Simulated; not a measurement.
# Timings for Pt2Cl: PBE and r²SCAN

The system is a crystal of composition Pt2Cl. A run at the r²SCAN level (3 atoms, 12×12×6 k mesh) took 8.7 s, on 1 thread of an Intel Xeon at 2.7 GHz. Every run below took under a minute.

Cell: 3 atoms, space group P6/mmm, edges of 2.800, 2.800 and 7.460 Å, angles of 90°, 90° and 120°, 16.88 Å³ per atom. Single points with forces and stress, run with an electronic-structure code. Settings: a 12×12×6 k mesh; no spin polarisation. Each one ran with 1 thread of an Intel Xeon at 2.7 GHz.
- PBE (plane waves to 420 eV with PAW; also bands on a path, DOS, Bader charges, populations and fields on a grid): 27 s; no gap, pressure 0.0 GPa, largest force 0.000 eV/Å
- r²SCAN (plane waves to 500 eV with PAW): 8.7 s; no gap, pressure −3.2 GPa, largest force 0.242 eV/Å

No ratio is drawn from the two times, since the runs differ in settings.

The r²SCAN run was launched with `dft run input.yaml --threads 1 --pin off --max-ram 2560MiB --backend cpu --events-out ev --progress --plain --runs-dir out`.

Times are wall-clock times, each measured once on a shared host, where other jobs can slow it. The program was a development build of December 2026, and later builds may differ in speed. Results belong to these settings; their convergence is not shown here.
